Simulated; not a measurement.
# Timings for CH2AlFO: r²SCAN, CCSD(T) and more

CH2AlFO (SMILES [F][AlH-]1[CH]=[O+]1) has 6 atoms, and is taken here as neutral and with spin multiplicity 1. A run at the CCSD(T)/def2-TZVPP level (163 basis functions) took 39 s, on 2 threads of an Intel Xeon at 2.5 GHz (Skylake/Cascade Lake). Every run below took under a minute.

Neighbour distances include: Al–F 1.67 Å, Al–O 1.95 Å, Al–C 1.93 Å, C–O 1.25 Å. Single points, computed with an electronic-structure code. Hardware for each run: 2 threads of an Intel Xeon at 2.5 GHz (Skylake/Cascade Lake).

| Method | Basis | Energy (hartree) | Correlation energy (hartree) | HOMO–LUMO gap (eV) | Dipole (D) | Wall time | Notes |
| --- | --- | --- | --- | --- | --- | --- | --- |
| PBE0 | def2-TZVPD (178 functions) | −456.61195 | – | 5.37 | 2.56 | 6.6 s | also forces |
| CCSD(T) | def2-TZVPP (163 functions) | −456.15877 | −0.75132 | – | – | 39 s | 8 frozen orbitals |

No ratio is drawn from the two times, since the runs differ in settings.

Another geometry was used too. Neighbour distances include: Al–F 1.64 Å, Al–O 1.93 Å, Al–C 1.97 Å, C–O 1.27 Å. Single point, computed with an electronic-structure code. Settings: def2-SVP (70 functions); no search from other starts. r²SCAN-D4 took 1.8 s on 2 threads of an Intel Xeon at 2.5 GHz (Skylake/Cascade Lake). Result: energy −456.47062 hartree.

The CCSD(T)/def2-TZVPP run was launched with `dft run input.yaml --threads 2 --pin off --max-ram 4350MiB --events-out events.jsonl --progress --plain --runs-dir runs`.

Each time is the wall time of a single run on a host shared with other jobs, which makes it rough. The program was a development build of December 2026, and later builds may differ in speed. Unless noted, its times include a search for a lower state from other starts. The results hold for the settings shown, and need not be converged.
